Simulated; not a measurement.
# How long does r²SCAN take for Sc2Ga4N?

The system is a crystal of composition Sc2Ga4N. A run at the r²SCAN level (7 atoms, 12×12×12 k mesh) finished in 81 s, on 1 thread of an Intel Xeon 6975P-C (Granite Rapids). Every run below took under five minutes.

Starting cell: 7 atoms, space group R-3m, edges of 13.403 Å, angles of 13.9°, 17.22 Å³ per atom. Relaxation of cell and atoms, run with an electronic-structure code. Settings: plane waves to 420 eV with PAW; a 12×12×12 k mesh; no spin polarisation. PBE took 2.9 min on 1 thread of an Intel Xeon 6975P-C (Granite Rapids). Result: relaxed volume 17.19 Å³/atom, no gap.

Another cell: 7 atoms, space group R-3m, edges of 13.443 Å, angles of 13.8°, 17.19 Å³ per atom. Single point with forces and stress, run with an electronic-structure code. Settings: plane waves to 500 eV with PAW; a 12×12×12 k mesh; no spin polarisation. r²SCAN took 81 s on 1 thread of an Intel Xeon 6975P-C (Granite Rapids). Result: no gap, pressure −2.0 GPa, largest force 0.130 eV/Å.

The r²SCAN run was launched with `dft run input.yaml --threads 1 --pin off --max-ram 2560MiB --backend cpu --events-out ev --progress --plain --runs-dir out`.

Times are wall-clock times, each measured once on a host shared with other jobs, which makes it rough. The program was a development build of December 2026, and later builds may differ in speed. The results hold for the settings shown, and need not be converged.
